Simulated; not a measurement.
# The cost of calculations on CH2BSe

CH2BSe (SMILES [CH2+]B=[Se]) has 5 atoms, and is taken here with a charge of +1 and with spin multiplicity 1. A run at the CCSD(T)/def2-TZVPP level (138 basis functions) finished in 12 s, on 2 threads of an Intel Xeon Platinum 8488C (Sapphire Rapids). Every run below took under a minute.

Neighbour distances: B–Se 1.74 Å, B–C 1.47 Å, C–H 1.09 Å. Single points, run with an electronic-structure code. Settings: def2-TZVPP (138 functions). Each run used 2 threads of an Intel Xeon Platinum 8488C (Sapphire Rapids).

| Method | Energy (hartree) | Correlation energy (hartree) | HOMO–LUMO gap (eV) | Wall time | Notes |
| --- | --- | --- | --- | --- | --- |
| PBE-D4 | −2464.91918 | – | – | 1.1 s |  |
| r²SCAN-D4 | −2465.31245 | – | – | 3.4 s |  |
| B3LYP-D4 | −2465.41335 | – | – | 1.2 s |  |
| PBE0-D4 | −2464.99259 | – | 2.60 | 1.2 s |  |
| ωB97M-V | −2465.19048 | – | – | 3.3 s |  |
| CCSD(T) | −2463.77707 | −0.54687 | – | 12 s | 11 frozen orbitals |

At the same numerical settings on the same kind of machine, r²SCAN-D4 took about 3.1 times as long as PBE-D4, ωB97M-V about 3.0 times and CCSD(T) about 11 times.

The CCSD(T) run was launched with `dft run in.yaml --threads 2 --pin off --events-out ev --progress --plain --max-ram 4352MiB`.

Each time is the wall time of a single run on a host shared with other jobs, which makes it rough. The program was a development build of December 2026, and later builds may differ in speed. Unless noted, its times include a search for a lower state from other starts. Results belong to these settings; their convergence is not shown here.
